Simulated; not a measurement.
# GaGe2H3 at 2 levels of theory: results, times and hardware

GaGe2H3 has 6 atoms, and is taken here as neutral and with spin multiplicity 1. A run at the r²SCAN-D4/def2-SVP level (111 basis functions) finished in 1.8 s, on 2 threads of an Arm Neoverse V2. Every run below took under ten seconds.

Neighbour distances: Ge–Ge 2.44 Å, Ga–Ge 2.72 Å, Ge–H 1.60 Å. No bond of normal length joins GaGe2H, H and H, which come within 1.91 Å. Single points, computed with an electronic-structure code. Each run used 2 threads of an Arm Neoverse V2.

| Method | Basis | Energy (hartree) | Wall time | Notes |
| --- | --- | --- | --- | --- |
| r²SCAN-D4 | def2-SVP (111 functions) | −6079.81666 | 1.8 s | no search from other starts |
| HF | STO-3G (57 functions) | −6005.88364 | 3.3 s |  |

No cost ratio is given, since the runs differ in settings.

The r²SCAN-D4/def2-SVP run was launched with `dft run input.yaml --threads 2 --pin off --max-ram 4350MiB --events-out events.jsonl --progress --plain --runs-dir runs`.

Times are wall-clock times, each measured once on a host shared with other jobs, which makes it rough. The times of the program are those of a development build of December 2026. Unless noted, its times include a search for a lower state from other starts. Results belong to these settings; their convergence is not shown here.
